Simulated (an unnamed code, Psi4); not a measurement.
# CH3InS at 4 levels of theory: results, times and hardware

CH3InS (SMILES [CH2]1[S][InH]1) has 6 atoms, and is taken here as neutral and with spin multiplicity 3, which need not be its ground state. A run at the CCSD/def2-SVP level (73 basis functions) finished in 69 s in Psi4, on 1 thread of an AMD EPYC 7R43 (Zen 3).

Neighbour distances include: In–S 2.37 Å, In–C 2.17 Å, C–S 2.00 Å, In–H 1.76 Å. Single points, run with Psi4 1.11. Settings: def2-SVP (73 functions); unrestricted; core potential. Each run used 1 thread of an AMD EPYC 7R43 (Zen 3).

| Method | Energy (hartree) | Correlation energy (hartree) | Dipole (D) | Wall time | Notes |
| --- | --- | --- | --- | --- | --- |
| HF | −626.02031 | – | 1.50 | 3.9 s |  |
| MP2 | −626.35339 | −0.33308 | – | 5.7 s | 10 frozen orbitals |
| CCSD | −626.39683 | −0.37652 | – | 69 s | 10 frozen orbitals |

At the same numerical settings on the same kind of machine, CCSD took about 12 times as long as MP2. MP2 gives 88 % of the correlation energy of CCSD. The T1 diagnostic reaches 0.059, so coupled cluster is less dependable here than usual.

Another geometry was used too. Neighbour distances include: In–S 2.39 Å, In–C 2.10 Å, C–S 1.86 Å, In–H 1.67 Å. Single point with forces, computed with the unnamed code. Settings: def2-TZVPP (165 functions); unrestricted; no search from other starts; core potential. BHLYP result: energy −628.01217 hartree, dipole 2.01 D.

The CCSD/def2-SVP run was launched with `psi4 -i job.dat -o job.out -n 1`.

Times are wall-clock times, each measured once on a shared host, where other jobs can slow it. The results hold for the settings shown, and need not be converged.
